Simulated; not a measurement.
# Nb3Co: results and run times by method

The system is a crystal of composition Nb3Co. A run at the r²SCAN level (4 atoms, 12×12×12 k mesh) needed 23 s, on 1 thread of an Arm Neoverse V2. Every run below took under a minute.

Cell: 4 atoms, space group Fm-3m, edges of 4.503 Å, angles of 60°, 16.14 Å³ per atom. Single points with forces and stress, run with an electronic-structure code. Settings: a 12×12×12 k mesh; no spin polarisation. Each one ran with 1 thread of an Arm Neoverse V2.

| Method | Basis | Gap (eV) | Pressure (GPa) | Wall time |
| --- | --- | --- | --- | --- |
| PBE | PAW, 420 eV | none | −0.7 | 6.7 s |
| r²SCAN | PAW, 500 eV | none | −3.2 | 23 s |

No ratio is drawn from the two times, since the runs differ in settings.

The r²SCAN run was launched with `dft run input.yaml --threads 1 --pin off --max-ram 2560MiB --backend cpu --events-out ev --progress --plain --runs-dir out`.

Each time is the wall time of a single run on a shared host, where other jobs can slow it. The times of the program are those of a development build of December 2026. The results hold for the settings shown, and need not be converged.
